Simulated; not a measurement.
Timings for B2N2: PBE, CCSD(T) and more

B2N2 has 4 atoms, and is taken here as neutral and with spin multiplicity 1. A run at the CCSD(T)/def2-TZVPD level (148 basis functions) finished in 9.0 s, on 4 threads of an Arm Neoverse V1, building on an earlier run. Every run below took under ten seconds.

Neighbour distances: B–N 1.40 Å, B–B 1.49 Å. Single points, computed with an electronic-structure code. Settings: no search from other starts. Each one ran with 4 threads of an Arm Neoverse V1.

Method     Basis                       Energy (hartree)  Correlation energy (hartree)  HOMO–LUMO gap (eV)  Wall time  Notes
PBE-D4     def2-TZVPD (148 functions)  −158.91361        –                             –                   0.80 s     started from an earlier run
r²SCAN-D4  def2-TZVPD (148 functions)  −159.01209        –                             –                   1.5 s      started from an earlier run
HF         cc-pVDZ (56 functions)      −158.09619        –                             –                   0.20 s     also forces
PBE0-D4    def2-TZVPD (148 functions)  −158.90723        –                             1.74                1.0 s      started from an earlier run
ωB97M-V    def2-TZVP (124 functions)   −159.06109        –                             6.18                2.6 s      started from an earlier run
MP2        def2-TZVP (124 functions)   −158.71438        −0.56413                      –                   0.55 s     4 frozen orbitals; started from an earlier run
CCSD(T)    def2-TZVPD (148 functions)  −158.75123        −0.60004                      –                   9.0 s      4 frozen orbitals; started from an earlier run

No ratio to PBE-D4/def2-TZVPD is drawn for the higher levels, because of different settings or a start from an earlier run.

The CCSD(T)/def2-TZVPD run was launched with:
    dft run in.yaml --threads 4 --pin off --events-out ev --progress --plain --max-ram 3916MiB

Each time is the wall time of a single run on a host shared with other jobs, which makes it rough. The times of the program are those of a development build of December 2026. The results hold for the settings shown, and need not be converged.
